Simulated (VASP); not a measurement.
# The cost of calculations on Na2BaV2CoO8

The system is a crystal of composition Na2BaV2CoO8. A run at the r²SCAN level (14 atoms, 4×4×3 k mesh) took 9.3 min in VASP, with 4 MPI ranks on an Intel Xeon Platinum 8559C (Emerald Rapids). Every run below took under ten minutes.

Cell: 14 atoms, space group P-3m1, edges of 5.549, 5.549 and 7.074 Å, angles of 90°, 90° and 120°, 13.47 Å³ per atom. Single points with forces, stress and populations, run with VASP 6.6.1. Settings: a 4×4×3 k mesh; spin-polarised.

| Method | Basis | Gap (eV) | Pressure (GPa) | Largest force (eV/Å) | Net moment (μB) | Wall time | Hardware | Notes |
| --- | --- | --- | --- | --- | --- | --- | --- | --- |
| PBE | PAW (Ba_sv, Co, Na_pv, O, V_sv), 520 eV | none | 2.3 | 0.195 | 3.00 | 6.4 min | 1 MPI rank, Intel Xeon Platinum 8375C (Ice Lake) | also fields on a grid |
| r²SCAN | PAW (Ba_sv, Co, Na_pv, O, V_sv), 580 eV | none | −1.2 | 0.211 | 3.00 | 9.3 min | 4 MPI ranks, Intel Xeon Platinum 8559C (Emerald Rapids) | also field gradients |

No cost ratio is given, since the runs differ in hardware and settings. The time of r²SCAN includes a first step with PBE, which took 2.6 min.

Each step of the r²SCAN run was launched with `mpirun -np 4 vasp_std > vasp.out`.

Times are wall-clock times, each measured once on a host shared with other jobs, which makes it rough. The results hold for the settings shown, and need not be converged.
